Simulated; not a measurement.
# The cost of calculations on C3H11NO3Ti

C3H11NO3Ti (SMILES CC(C)[NH][Ti]([OH])([OH])[OH]) has 19 atoms, and is taken here as neutral and with spin multiplicity 3, which need not be its ground state. A run at the ωB97/x2c-TZVPPall level (435 basis functions) finished in 20 s, on one NVIDIA H100 GPU and 4 threads of an AMD EPYC 7R13 (Zen 3). Every run below took under a minute.

Neighbour distances include: Ti–O 1.81 Å, Ti–N 1.88 Å, C–N 1.45 Å, C–C 1.52 Å. Single point, computed with an electronic-structure code. Settings: 6-31G* (154 functions); unrestricted. CCSD(T) (12 frozen orbitals) took 36 s on one NVIDIA H100 GPU and 4 threads of an AMD EPYC 7R13 (Zen 3). Result: energy −1248.94166 hartree, correlation energy −1.47101 hartree.

Another geometry was used too. Neighbour distances include: Ti–O 1.70 to 1.84 Å, Ti–N 2.02 Å, C–N 1.42 Å, C–C 1.43 to 1.52 Å. The geometry need not be a minimum. Single point, run with an electronic-structure code. Settings: x2c-TZVPPall (435 functions); unrestricted. ωB97 took 20 s on one NVIDIA H100 GPU and 4 threads of an AMD EPYC 7R13 (Zen 3). Result: energy −1255.43243 hartree.

The ωB97/x2c-TZVPPall run was launched with `dft run in.yaml --threads 4 --pin off --events-out ev --progress --plain --max-ram 41984MiB --backend cuda --devices 0, --max-vram 37GiB`.

Times are wall-clock times, each measured once on a host shared with other jobs, which makes it rough. Other jobs may have used the GPU too. The program was a development build of December 2026, and later builds may differ in speed. Unless noted, its times include a search for a lower state from other starts. The results hold for the settings shown, and need not be converged.
